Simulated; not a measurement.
# The cost of calculations on MgO3

The system is a crystal of composition MgO3. A run at the r²SCAN level (4 atoms, 12×12×6 k mesh) finished in 2.2 min, on 1 thread of an Arm Neoverse N1.

Starting cell: 4 atoms, space group P-6m2, edges of 3.320, 3.320 and 6.912 Å, angles of 90°, 90° and 120°, 16.49 Å³ per atom. Relaxation of cell and atoms, computed with an electronic-structure code. Further output: populations. Settings: plane waves to 420 eV with PAW; a 12×12×6 k mesh; spin-polarised. PBE took 16 min on 1 thread of an Arm Neoverse N1. Result: relaxed volume 17.99 Å³/atom, gap 0.50 eV, net moment 2.00 μB.

Another cell: 4 atoms, space group P-6m2, edges of 3.316, 3.316 and 7.556 Å, angles of 90°, 90° and 120°, 17.99 Å³ per atom. Single point with forces, stress and populations, run with an electronic-structure code. Settings: plane waves to 500 eV with PAW; a 12×12×6 k mesh; spin-polarised. r²SCAN took 2.2 min on 1 thread of an Arm Neoverse N1. Result: gap 0.93 eV, pressure −2.3 GPa, largest force 0.955 eV/Å, net moment 2.00 μB.

The forces show that the atoms are well away from equilibrium.

The r²SCAN run was launched with `dft run input.yaml --threads 1 --pin off --max-ram 2560MiB --backend cpu --events-out ev --progress --plain --runs-dir out`.

Each time is the wall time of a single run on a shared host, where other jobs can slow it. The times of the program are those of a development build of December 2026. With spin, its times can include a search for a lower state. Gaps are read on the k mesh, which can miss the band edges. Some runs may not have reached the lowest state. Results belong to these settings; their convergence is not shown here.
